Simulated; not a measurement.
InSe: results and run times by method

The system is a periodic cell of composition InSe. A run at the HSE06 level (36 atoms, 1×1×2 shifted k mesh) needed 14 s, on one NVIDIA H100 GPU and 4 threads of an AMD EPYC 7R13 (Zen 3).

Cell: 36 atoms, edges of 11.921, 11.921 and 8.447 Å, angles of 76.4°, 76.4° and 60°, 27.79 Å³ per atom. Single points with forces, run with an electronic-structure code. Settings: plane waves to 420 eV with PAW (an earlier set); no spin polarisation. Each one ran with one NVIDIA H100 GPU and 4 threads of an AMD EPYC 7R13 (Zen 3).

Method  k mesh         Gap (eV)  Largest force (eV/Å)  Wall time
PBEsol  2×2×4 shifted  1.06      0.030                 7.2 s
HSE06   1×1×2 shifted  1.87      0.189                 14 s

No ratio is drawn from the two times, since the runs differ in settings.

Times are wall-clock times, each measured once on a host shared with other jobs, which makes it rough. Other jobs may have used the GPU too. The program was a development build of December 2026, and later builds may differ in speed. Gaps are read on the k mesh, which can miss the band edges. The results hold for the settings shown, and need not be converged.
